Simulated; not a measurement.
# What LDA and CCSD(T) cost for CH6O2SSi

CH6O2SSi (SMILES OC(S)O[SiH3]) has 11 atoms, and is taken here as neutral and with spin multiplicity 1. A run at the CCSD(T)/def2-TZVPP level (261 basis functions) finished in 2.0 min, on 4 threads of a virtual AMD Turin. Every run below took under five minutes.

Neighbour distances include: C–S 1.82 Å, Si–O 1.66 Å, C–O 1.38 to 1.39 Å, S–H 1.34 Å. Single points, run with an electronic-structure code. Each one ran with 4 threads of a virtual AMD Turin.

| Method | Basis | Energy (hartree) | Correlation energy (hartree) | HOMO–LUMO gap (eV) | Dipole (D) | Wall time | Notes |
| --- | --- | --- | --- | --- | --- | --- | --- |
| LDA | def2-TZVPP (261 functions) | −875.98503 | – | 5.25 | – | 1.3 s |  |
| revPBE-D4 | def2-TZVPP (261 functions) | −879.80185 | – | 5.39 | – | 1.9 s |  |
| B97M-V | def2-TZVPP (261 functions) | −879.75087 | – | 5.94 | – | 7.0 s |  |
| r²SCAN-D4 | def2-TZVPP (261 functions) | −879.82443 | – | 5.94 | 1.29 | 3.7 s | also forces |
| BHLYP-D4 | def2-TZVPP (261 functions) | −879.88342 | – | 9.55 | – | 3.2 s |  |
| HSE06-D4 | def2-TZVPP (261 functions) | −879.48645 | – | 6.76 | – | 3.6 s |  |
| PBE0-D4 | def2-TZVPP (261 functions) | −879.51012 | – | 7.54 | – | 3.6 s |  |
| PBE-QIDH | def2-TZVPP (261 functions) | −879.30834 | – | – | – | 5.5 s | 13 frozen orbitals |
| MP2 | def2-QZVPP (491 functions) | −878.73479 | −1.02442 | – | – | 24 s | 13 frozen orbitals |
| RPA@PBE | def2-TZVPP (261 functions) | −879.16577 | −1.55487 | – | – | 5.5 s | 13 frozen orbitals |
| CCSD(T) | def2-TZVPP (261 functions) | −878.71451 | −1.03377 | – | – | 2.0 min | 13 frozen orbitals |

On like hardware and at like settings, PBE-QIDH/def2-TZVPP took about 4.4 times as long as LDA/def2-TZVPP, RPA@PBE/def2-TZVPP about 4.4 times and CCSD(T)/def2-TZVPP about 97 times. No ratio to LDA/def2-TZVPP is drawn for r²SCAN-D4/def2-TZVPP or MP2/def2-QZVPP, since the runs differ in settings.

Times are wall-clock times, each measured once on a host shared with other jobs, which makes it rough. The program was a development build of December 2026, and later builds may differ in speed. Unless noted, its times include a search for a lower state from other starts. The results hold for the settings shown, and need not be converged.
